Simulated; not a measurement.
# How long does r²SCAN take for C2H2SiSn?

C2H2SiSn (SMILES [CH]1=[C]2[Si][SnH]12) has 6 atoms, and is taken here as neutral and with spin multiplicity 1. A run at the r²SCAN-D4/def2-SVP level (82 basis functions) finished in 1.5 s, on 2 threads of an Arm Neoverse V1. Every run below took under ten seconds.

Neighbour distances include: Sn–Si 2.65 Å, Sn–C 2.60 Å, Si–C 1.88 Å, C–C 1.23 Å. Single points, computed with an electronic-structure code. Hardware for each run: 2 threads of an Arm Neoverse V1.
- r²SCAN-D4 (def2-SVP, 82 functions; no search from other starts; core potential): 1.5 s; energy −580.93609 hartree
- HF (STO-3G, 48 functions): 0.44 s; energy −6324.68554 hartree

No cost ratio is given, since the runs differ in settings.

The r²SCAN-D4/def2-SVP run was launched with `dft run input.yaml --threads 2 --pin off --max-ram 4350MiB --events-out events.jsonl --progress --plain --runs-dir runs`.

Times are wall-clock times, each measured once on a shared host, where other jobs can slow it. The times of the program are those of a development build of December 2026. Unless noted, its times include a search for a lower state from other starts. The results hold for the settings shown, and need not be converged.
